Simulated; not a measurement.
# ZnO2 at 2 levels of theory: results, times and hardware

The system is a crystal of composition ZnO2. A relaxation of cell and atoms at the r²SCAN level (12 atoms, 6×6×6 k mesh) needed 51 s, on 2 threads of a virtual AMD Turin (Zen 5).

Starting cell: 12 atoms, space group Pa-3, edges of 4.957 Å, angles of 90°, 10.15 Å³ per atom. Relaxations of cell and atoms, run with an electronic-structure code. Settings: a 6×6×6 k mesh; no spin polarisation.

| Method | Basis | Relaxed volume (Å³/atom) | Gap (eV) | Wall time | Hardware | Notes |
| --- | --- | --- | --- | --- | --- | --- |
| PBE | PAW, 420 eV | 10.10 | 2.21 | 9.9 s | 4 threads, Intel Xeon 6975P-C (Granite Rapids) |  |
| r²SCAN | PAW, 500 eV | 9.64 | 2.90 | 51 s | 2 threads, virtual AMD Turin (Zen 5) | also fields on a grid |

No ratio is drawn from the two times, since the runs differ in hardware and settings.

The r²SCAN run was launched with `dft run input.yaml --threads 2 --pin off --max-ram 5120MiB --backend cpu --events-out ev --progress --plain --runs-dir out`.

Times are wall-clock times, each measured once on a host shared with other jobs, which makes it rough. The program was a development build of December 2026, and later builds may differ in speed. Gaps are read on the k mesh, which can miss the band edges. Results belong to these settings; their convergence is not shown here.
